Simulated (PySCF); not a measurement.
# What KT3 and B3LYP cost for C7H9O2

C7H9O2 (SMILES CC1CCC(=O)C=C1[O-]) has 18 atoms, and is taken here with a charge of −1 and with spin multiplicity 1. An NMR calculation at the B3LYP/IGLO-II level (252 basis functions) finished in 28 s in PySCF, on 1 thread of an Intel Xeon 6975P-C (Granite Rapids). Every run below took under a minute.

Neighbour distances: C–O 1.25 Å, C–C 1.40 to 1.55 Å, C–H 1.08 to 1.10 Å. NMR calculations, run with PySCF 2.14.0 (with in-house routines). Settings: density fitting. Each one ran with 1 thread of an Intel Xeon 6975P-C (Granite Rapids).

| Method | Basis | Mean C shielding (ppm) | Mean H shielding (ppm) | HOMO–LUMO gap (eV) | Wall time |
| --- | --- | --- | --- | --- | --- |
| KT3 | MINI (54 functions) | 161.4 | 28.93 | 3.48 | 8.2 s |
| B3LYP | IGLO-II (252 functions) | 92.9 | 30.47 | 5.14 | 28 s |
| PBE0 | pcSseg-1 (198 functions) | 96.8 | 29.96 | 5.60 | 23 s |

No ratio to KT3/MINI is drawn for B3LYP/IGLO-II or PBE0/pcSseg-1, since the runs differ in settings.

Each time is the wall time of a single run on a shared host, where other jobs can slow it. Results belong to these settings; their convergence is not shown here.
